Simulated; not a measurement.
# Si3H6BrCl: results and run times by method

Si3H6BrCl (SMILES [SiH3][SiH2][SiH](Cl)Br) has 11 atoms, and is taken here as neutral and with spin multiplicity 3, which need not be its ground state. A run at the PBE0/def2-SVPD level (188 basis functions) needed 63 s, on 2 threads of an Intel Xeon Platinum 8259CL (Cascade Lake). Every run below took under five minutes.

Neighbour distances: Si–Br 2.23 Å, Si–Cl 2.07 Å, Si–Si 2.33 to 2.35 Å, Si–H 1.49 to 1.50 Å. Single point, run with an electronic-structure code. Settings: def2-SVPD (188 functions); unrestricted. PBE0 took 63 s on 2 threads of an Intel Xeon Platinum 8259CL (Cascade Lake). Result: energy −3904.80415 hartree.

Another geometry was used too. Neighbour distances: Si–Br 2.24 Å, Si–Cl 2.04 Å, Si–Si 2.32 to 2.33 Å, Si–H 1.46 to 1.47 Å. Single point, run with an electronic-structure code. Settings: def2-SVP (134 functions); unrestricted; no search from other starts. r²SCAN-D4 took 7.5 s on 2 threads of an Intel Xeon Platinum 8259CL (Cascade Lake). Result: energy −3905.49397 hartree.

The PBE0/def2-SVPD run was launched with `dft run input.yaml --threads 2 --pin off --max-ram 5220MiB --events-out events.jsonl --progress --plain --runs-dir runs`.

Each time is the wall time of a single run on a shared host, where other jobs can slow it. The times of the program are those of a development build of December 2026. Unless noted, its times include a search for a lower state from other starts. Results belong to these settings; their convergence is not shown here.
